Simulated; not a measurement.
# ZnAl15N15 at 3 levels of theory: results, times and hardware

The system is a supercell of composition ZnAl15N15. A run at the HSE06 level (31 atoms, 1×1×1 shifted k mesh) took 18 s, on 8 threads of an AMD EPYC 7R43 (Zen 3), building on an earlier run. Every run below took under a minute.

Cell: 31 atoms, edges of 6.260, 6.260 and 10.035 Å, angles of 90°, 90° and 120°, 10.98 Å³ per atom. Single points with forces, run with an electronic-structure code. Settings: a 1×1×1 shifted k mesh; no spin polarisation. Each one ran with 8 threads of an AMD EPYC 7R43 (Zen 3).
- PBE (plane waves to 550 eV with PAW (an earlier set)): 3.9 s; gap 3.06 eV, largest force 0.028 eV/Å
- r²SCAN (plane waves to 500 eV with PAW (an earlier set)): 5.0 s; gap 3.48 eV, largest force 0.233 eV/Å
- HSE06 (plane waves to 420 eV with PAW (an earlier set); started from an earlier run; also populations and analysis of states): 18 s; gap 4.10 eV, largest force 0.301 eV/Å

No ratio to PBE is drawn for r²SCAN or HSE06, since the runs differ in settings. At one k point in this cell, the results of HSE06 may be off.

The HSE06 run was launched with `dft run input.yaml --threads 8 --pin off --max-ram 19783MiB --backend cpu --events-out ev --progress --plain --runs-dir out`.

Times are wall-clock times, each measured once on a host shared with other jobs, which makes it rough. The program was a development build of December 2026, and later builds may differ in speed. Gaps lie between the cell's highest filled and lowest empty level on the k mesh. The 1×1×1 mesh is coarse, and a denser one would cost more. Results belong to these settings; their convergence is not shown here.
